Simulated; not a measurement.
# How long does r²SCAN take for HfBr3F2?

The system is a crystal of composition HfBr3F2. A run at the r²SCAN level (12 atoms, 6×6×2 k mesh) took 50 s, on 1 thread of an Intel Xeon 6975P-C (Granite Rapids). Every run below took under a minute.

Cell: 12 atoms, space group P4/mmm, edges of 5.909, 5.909 and 13.253 Å, angles of 90°, 38.56 Å³ per atom. Single points with forces and stress, run with an electronic-structure code. Settings: no spin polarisation. Hardware for each run: 1 thread of an Intel Xeon 6975P-C (Granite Rapids).

| Method | Basis | k mesh | Gap (eV) | Pressure (GPa) | Largest force (eV/Å) | Wall time |
| --- | --- | --- | --- | --- | --- | --- |
| PBE | PAW, 420 eV | 2×2×1 | 1.76 | 0.0 | 0.005 | 3.7 s |
| r²SCAN | PAW, 500 eV | 6×6×2 | 2.06 | −1.1 | 0.220 | 50 s |

No cost ratio is given, since the runs differ in settings.

The r²SCAN run was launched with `dft run input.yaml --threads 1 --pin off --max-ram 2560MiB --backend cpu --events-out ev --progress --plain --runs-dir out`.

Times are wall-clock times, each measured once on a host shared with other jobs, which makes it rough. The program was a development build of December 2026, and later builds may differ in speed. Gaps are read on the k mesh, which can miss the band edges. The results hold for the settings shown, and need not be converged.
